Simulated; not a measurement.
# AlSi2H2F2: results and run times by method

AlSi2H2F2 has 7 atoms, and is taken here as neutral and with spin multiplicity 2. A run at the r²SCAN-D4/def2-SVP level (92 basis functions) finished in 3.9 s, on 2 threads of an Intel Xeon Platinum 8259CL (Cascade Lake).

Neighbour distances: Si–Si 2.28 Å, Al–Si 2.42 to 2.56 Å, Al–F 1.68 Å, Si–H 1.49 Å. Single points, computed with an electronic-structure code. Settings: unrestricted. Each run used 2 threads of an Intel Xeon Platinum 8259CL (Cascade Lake).

| Method | Basis | Energy (hartree) | Wall time | Notes |
| --- | --- | --- | --- | --- |
| r²SCAN-D4 | def2-SVP (92 functions) | −1021.79733 | 3.9 s | no search from other starts |
| HF | STO-3G (39 functions) | −1007.42092 | 1.2 s |  |

No cost ratio is given, since the runs differ in settings. ⟨S²⟩ of the unrestricted determinant reaches 1.09, against 0.75 for a pure spin state.

The r²SCAN-D4/def2-SVP run was launched with `dft run input.yaml --threads 2 --pin off --max-ram 4350MiB --events-out events.jsonl --progress --plain --runs-dir runs`.

Each time is the wall time of a single run on a shared host, where other jobs can slow it. The program was a development build of December 2026, and later builds may differ in speed. Unless noted, its times include a search for a lower state from other starts. The results hold for the settings shown, and need not be converged.
